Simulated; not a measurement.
# How long does HSE06 take for Cs8Pb8I21Br3?

The system is a periodic cell of composition Cs8Pb8I21Br3. A run at the HSE06 level (40 atoms, 1×1×1 k mesh) took 58 s, on one NVIDIA H100 GPU and 4 threads of an AMD EPYC 7R13 (Zen 3).

Cell: 40 atoms, space group P1, edges of 12.222 Å, angles of 90°, 45.64 Å³ per atom. Single point with forces, populations and analysis of states, computed with an electronic-structure code. Settings: plane waves to 420 eV with PAW; a 1×1×1 k mesh; no spin polarisation. HSE06 took 58 s on one NVIDIA H100 GPU and 4 threads of an AMD EPYC 7R13 (Zen 3). Result: gap 2.30 eV, largest force 0.331 eV/Å.

Starting cell: 40 atoms, edges of 12.421 Å, angles of 90°, 47.91 Å³ per atom. Relaxation of the atoms and part of the cell, computed with an electronic-structure code. Further output: populations. Settings: plane waves to 420 eV with PAW; a 1×1×1 shifted k mesh; no spin polarisation; symmetry off. PBEsol took 72 s on one NVIDIA H100 GPU and 4 threads of an AMD EPYC 7R13 (Zen 3). Result: relaxed volume 45.64 Å³/atom, gap 2.74 eV.

The HSE06 run was launched with `dft run in.yaml --threads 4 --pin off --max-ram 42750MiB --runs-dir r --events-out ev --progress --plain --backend cuda --devices 0, --max-vram 37GiB`.

Times are wall-clock times, each measured once on a host shared with other jobs, which makes it rough. Other jobs may have used the GPU too. The times of the program are those of a development build of December 2026. Gaps are read on the k mesh, which can miss the band edges. The results hold for the settings shown, and need not be converged.
